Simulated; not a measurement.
# Timings for AlNH3Se: r²SCAN, CCSD(T) and more

AlNH3Se (SMILES [NH2][Al][SeH]) has 6 atoms, and is taken here as neutral and with spin multiplicity 2. A run at the CCSD(T)/def2-SVP level (79 basis functions) took 23 s, on 1 thread of an Intel Xeon Platinum 8259CL (Cascade Lake). Every run below took under a minute.

Neighbour distances: Al–Se 2.37 Å, Al–N 1.78 Å, Se–H 1.48 Å, N–H 1.02 Å. Single points, run with an electronic-structure code. Settings: unrestricted. Hardware for each run: 1 thread of an Intel Xeon Platinum 8259CL (Cascade Lake).

| Method | Basis | Energy (hartree) | Correlation energy (hartree) | Dipole (D) | Wall time | Notes |
| --- | --- | --- | --- | --- | --- | --- |
| PBE0 | def2-TZVPD (164 functions) | −2700.15182 | – | 1.98 | 13 s | also forces |
| MP2 | def2-TZVPP (163 functions) | −2698.59306 | −0.54535 | – | 14 s | 15 frozen orbitals |
| CCSD(T) | def2-SVP (79 functions) | −2698.08139 | −0.48737 | – | 23 s | 15 frozen orbitals |

No ratio to PBE0/def2-TZVPD is drawn for MP2/def2-TZVPP or CCSD(T)/def2-SVP, since the runs differ in settings.

Another geometry was used too. Neighbour distances: Al–Se 2.39 Å, Al–N 1.78 Å, Se–H 1.44 Å, N–H 1.01 Å. Single point, computed with an electronic-structure code. Settings: def2-SVP (79 functions); unrestricted; no search from other starts. r²SCAN-D4 took 3.6 s on 1 thread of an Intel Xeon Platinum 8259CL (Cascade Lake). Result: energy −2700.10318 hartree.

The CCSD(T)/def2-SVP run was launched with `dft run input.yaml --threads 1 --pin off --max-ram 2610MiB --events-out events.jsonl --progress --plain --runs-dir runs`.

Times are wall-clock times, each measured once on a shared host, where other jobs can slow it. The program was a development build of December 2026, and later builds may differ in speed. Unless noted, its times include a search for a lower state from other starts. Results belong to these settings; their convergence is not shown here.
